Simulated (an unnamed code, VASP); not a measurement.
# The cost of calculations on PtHgF6

The system is a crystal of composition PtHgF6. A relaxation of cell and atoms at the r²SCAN+rVV10 level (8 atoms, 6×6×4 k mesh) needed 80 min in VASP, with 1 MPI rank on an Intel Xeon.

Starting cell: 8 atoms, space group P4/mmm, edges of 3.723, 3.723 and 6.036 Å, angles of 90°, 10.46 Å³ per atom. Relaxation of cell and atoms, computed with VASP 6.6.1. Settings: plane waves to 660 eV with PAW (F, Hg, Pt); a 6×6×4 k mesh; no spin polarisation. r²SCAN+rVV10 took 80 min with 1 MPI rank on an Intel Xeon. Result: relaxed volume 10.36 Å³/atom, no gap.

The time of r²SCAN+rVV10 includes a first relaxation with PBE, which took 16 min.

Starting cell: 8 atoms, space group P4/mmm, edges of 3.621, 3.621 and 8.061 Å, angles of 90°, 13.21 Å³ per atom. Relaxation of cell and atoms, computed with the unnamed code. Further output: fields on a grid. Settings: plane waves to 420 eV with PAW; a 6×6×4 k mesh; no spin polarisation; PBEsol. Result: relaxed volume 10.46 Å³/atom, no gap.

Each step of the r²SCAN+rVV10 run was launched with `mpirun -np 1 vasp_std > vasp.out`.

Each time is the wall time of a single run on a host shared with other jobs, which makes it rough. The unnamed code was a development build of December 2026. The results hold for the settings shown, and need not be converged.
